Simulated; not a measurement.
# C2H6BrSi2: results and run times by method

C2H6BrSi2 (SMILES Br[SiH]1CC[SiH+]1) has 11 atoms, and is taken here with a charge of +1 and with spin multiplicity 1. A run at the r²SCAN-D4/def2-SVP level (126 basis functions) finished in 2.6 s, on 2 threads of an AMD EPYC 7R43 (Zen 3).

Neighbour distances include: Si–Br 2.21 Å, Si–Si 2.41 Å, Si–C 1.91 to 1.94 Å, C–C 1.55 Å. Single points, run with an electronic-structure code. Each run used 2 threads of an AMD EPYC 7R43 (Zen 3).

| Method | Basis | Energy (hartree) | Wall time | Notes |
| --- | --- | --- | --- | --- |
| r²SCAN-D4 | def2-SVP (126 functions) | −3232.02000 | 2.6 s | no search from other starts |
| HF | STO-3G (52 functions) | −3194.03081 | 0.59 s |  |

No ratio is drawn from the two times, since the runs differ in settings.

The r²SCAN-D4/def2-SVP run was launched with `dft run input.yaml --threads 2 --pin off --max-ram 4350MiB --events-out events.jsonl --progress --plain --runs-dir runs`.

Each time is the wall time of a single run on a host shared with other jobs, which makes it rough. The program was a development build of December 2026, and later builds may differ in speed. Unless noted, its times include a search for a lower state from other starts. The results hold for the settings shown, and need not be converged.
